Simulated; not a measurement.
# The cost of calculations on CH7FOSi2

CH7FOSi2 (SMILES OC(F)[SiH2][SiH3]) has 12 atoms, and is taken here as neutral and with spin multiplicity 1. A run at the CCSD(T)/def2-TZVPP level (275 basis functions) finished in 3.7 min, on 4 threads of an Arm Neoverse V1. Every run below took under five minutes.

Neighbour distances include: Si–Si 2.34 Å, Si–C 1.92 Å, C–F 1.40 Å, C–O 1.38 Å. Single points, run with an electronic-structure code. Each one ran with 4 threads of an Arm Neoverse V1.

| Method | Basis | Energy (hartree) | Correlation energy (hartree) | HOMO–LUMO gap (eV) | Dipole (D) | Wall time | Notes |
| --- | --- | --- | --- | --- | --- | --- | --- |
| PBE-D4 | def2-TZVPP (275 functions) | −795.93683 | – | 6.11 | 1.64 | 2.8 s | also forces |
| r²SCAN-D4 | def2-TZVPP (275 functions) | −796.30667 | – | 6.67 | 1.66 | 5.5 s | also forces |
| B3LYP-D4 | def2-TZVPP (275 functions) | −796.52564 | – | 7.90 | 1.68 | 5.5 s | also forces |
| PBE0-D4 | def2-TZVPP (275 functions) | −795.99949 | – | 8.28 | – | 3.5 s |  |
| ωB97X-V | def2-TZVPP (275 functions) | −796.30238 | – | 12.63 | – | 9.0 s |  |
| B2PLYP | def2-TZVPP (275 functions) | −796.07613 | – | – | – | 6.0 s | 13 frozen orbitals |
| MP2 | def2-QZVPP (521 functions) | −795.21602 | −0.98275 | – | – | 26 s | 13 frozen orbitals |
| CCSD(T) | def2-TZVPP (275 functions) | −795.20130 | −0.99555 | – | – | 3.7 min | 13 frozen orbitals |

At the same numerical settings on the same kind of machine, r²SCAN-D4/def2-TZVPP took about 2.0 times as long as PBE-D4/def2-TZVPP, and B3LYP-D4/def2-TZVPP about 2.0 times. No ratio to PBE-D4/def2-TZVPP is drawn for the other higher levels, since the runs differ in settings.

The CCSD(T)/def2-TZVPP run was launched with `dft run in.yaml --threads 4 --pin off --events-out ev --progress --plain --max-ram 10444MiB`.

Times are wall-clock times, each measured once on a host shared with other jobs, which makes it rough. The times of the program are those of a development build of December 2026. Unless noted, its times include a search for a lower state from other starts. The results hold for the settings shown, and need not be converged.
